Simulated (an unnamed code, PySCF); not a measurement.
# What CCSD(T) cost for C2H5FSi

C2H5FSi (SMILES C=C[SiH2]F) has 9 atoms, and is taken here as neutral and with spin multiplicity 1. A run at the CCSD(T)/def2-TZVP level (160 basis functions) took 47 s in the unnamed code, on 2 threads of an Arm Neoverse N1.

Neighbour distances include: Si–F 1.65 Å, Si–C 1.87 Å, C–C 1.35 Å, Si–H 1.50 Å. Single points, computed with the unnamed code. Hardware for each run: 2 threads of an Arm Neoverse N1.

| Method | Basis | Energy (hartree) | Correlation energy (hartree) | HOMO–LUMO gap (eV) | Dipole (D) | Wall time | Notes |
| --- | --- | --- | --- | --- | --- | --- | --- |
| PBE0 | def2-TZVPD (202 functions) | −468.35532 | – | 7.27 | 2.06 | 8.1 s | also forces |
| CCSD(T) | def2-TZVP (160 functions) | −467.89231 | −0.74650 | – | – | 47 s | 8 frozen orbitals |

No ratio is drawn from the two times, since the runs differ in settings.

Another geometry was used too. Neighbour distances include: Si–F 1.63 Å, Si–C 1.86 Å, C–C 1.34 Å, Si–H 1.49 Å. NMR calculations, run with PySCF 2.14.0 (with in-house routines). Settings: density fitting. Each run used 1 thread of an Arm Neoverse V1.

| Method | Basis | Mean C shielding (ppm) | Mean H shielding (ppm) | HOMO–LUMO gap (eV) | Notes |
| --- | --- | --- | --- | --- | --- |
| PBE | pcSseg-2 (221 functions) | 31.7 | 25.04 | 5.29 |  |
| PBE0 | pcSseg-1 (100 functions) | 38.1 | 25.16 | 7.48 | continuum solvent, water; also field gradients |

Another geometry was used too. Neighbour distances include: Si–F 1.61 Å, Si–C 1.88 Å, C–C 1.32 Å, Si–H 1.46 Å. Single point, computed with the unnamed code. Settings: def2-SVP (85 functions); no search from other starts. r²SCAN-D4 took 1.9 s on 2 threads of an Arm Neoverse N1. Result: energy −468.22904 hartree.

The CCSD(T)/def2-TZVP run was launched with `dft run input.yaml --threads 2 --pin off --max-ram 4350MiB --events-out events.jsonl --progress --plain --runs-dir runs`.

Times are wall-clock times, each measured once on a host shared with other jobs, which makes it rough. The times of the unnamed code are those of a development build of December 2026. Unless noted, its times include a search for a lower state from other starts. The results hold for the settings shown, and need not be converged.
